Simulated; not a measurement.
# The cost of calculations on AlAsNH7O2

AlAsNH7O2 has 12 atoms, and is taken here as neutral and with spin multiplicity 1. A run at the CCSD(T)/def2-TZVPP level (281 basis functions) needed 5.2 min, on 8 threads of an Intel Xeon at 2.5 GHz. Every run below took under ten minutes.

Neighbour distances include: Al–As 2.46 Å, Al–O 1.72 Å, Al–N 2.02 Å, As–H 1.52 Å. The geometry need not be a minimum. Single points, computed with an electronic-structure code. Hardware for each run: 8 threads of an Intel Xeon at 2.5 GHz.

| Method | Basis | Energy (hartree) | Correlation energy (hartree) | HOMO–LUMO gap (eV) | Wall time | Notes |
| --- | --- | --- | --- | --- | --- | --- |
| LDA | def2-TZVPP (281 functions) | −2682.09463 | – | – | 3.5 s |  |
| PBE-D4 | def2-TZVPP (281 functions) | −2687.29731 | – | – | 7.0 s |  |
| B97M-V | def2-TZVPP (281 functions) | −2687.46935 | – | – | 14 s |  |
| r²SCAN-D4 | def2-TZVPP (281 functions) | −2687.86354 | – | – | 9.1 s |  |
| HF | STO-3G (49 functions) | −2653.90850 | – | – | 1.1 s |  |
| B3LYP-D4 | def2-TZVPP (281 functions) | −2688.08508 | – | – | 9.6 s |  |
| PBE0-D4 | def2-TZVPP (281 functions) | −2687.39199 | – | 6.22 | 9.5 s |  |
| ωB97M-V | def2-TZVPP (281 functions) | −2687.78054 | – | – | 18 s |  |
| B2PLYP | def2-TZVPP (281 functions) | −2687.36950 | – | – | 16 s | 17 frozen orbitals |
| MP2 | def2-QZVPP (540 functions) | −2686.13609 | −1.42173 | – | 64 s | 17 frozen orbitals |
| RPA@PBE | def2-TZVPP (281 functions) | −2686.26689 | −1.68381 | – | 17 s | 17 frozen orbitals |
| CCSD(T) | def2-TZVPP (281 functions) | −2685.79360 | −1.14244 | – | 5.2 min | 17 frozen orbitals |

With matching settings and hardware, ωB97M-V/def2-TZVPP took about 1.3 times as long as B97M-V/def2-TZVPP, B2PLYP/def2-TZVPP about 1.1 times and CCSD(T)/def2-TZVPP about 23 times. No ratio to B97M-V/def2-TZVPP is drawn for the other higher levels, because of different settings or possibly different loads on the hosts.

The CCSD(T)/def2-TZVPP run was launched with `dft run in.yaml --threads 8 --pin off --events-out ev --progress --plain --max-ram 19148MiB`.

Each time is the wall time of a single run on a shared host, where other jobs can slow it. The program was a development build of December 2026, and later builds may differ in speed. Unless noted, its times include a search for a lower state from other starts. The results hold for the settings shown, and need not be converged.
